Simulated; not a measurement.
# The cost of calculations on GaNH3F3

GaNH3F3 has 8 atoms, and is taken here with a charge of −1 and with spin multiplicity 2. A run at the PBE0/def2-TZVPD level (238 basis functions) finished in 16 s, on 2 threads of an Arm Neoverse N1.

Neighbour distances: Ga–F 1.76 Å, Ga–N 2.05 Å, N–H 1.02 Å. Single point, computed with an electronic-structure code. Settings: def2-TZVPD (238 functions); unrestricted; no search from other starts. PBE0 took 16 s on 2 threads of an Arm Neoverse N1. Result: energy −2280.67670 hartree.

Another geometry was used too. Neighbour distances: Ga–F 1.77 Å, Ga–N 2.08 Å, N–H 1.03 Å. Single point, computed with an electronic-structure code. Settings: def2-mTZVPP (147 functions); unrestricted; no search from other starts. B97M-V took 9.0 s on 4 threads of an Arm Neoverse V2. Result: energy −2280.73360 hartree.

The PBE0/def2-TZVPD run was launched with `dft run input.yaml --threads 2 --pin off --max-ram 5220MiB --events-out events.jsonl --progress --plain --runs-dir runs`.

Each time is the wall time of a single run on a shared host, where other jobs can slow it. The times of the program are those of a development build of December 2026. Results belong to these settings; their convergence is not shown here.
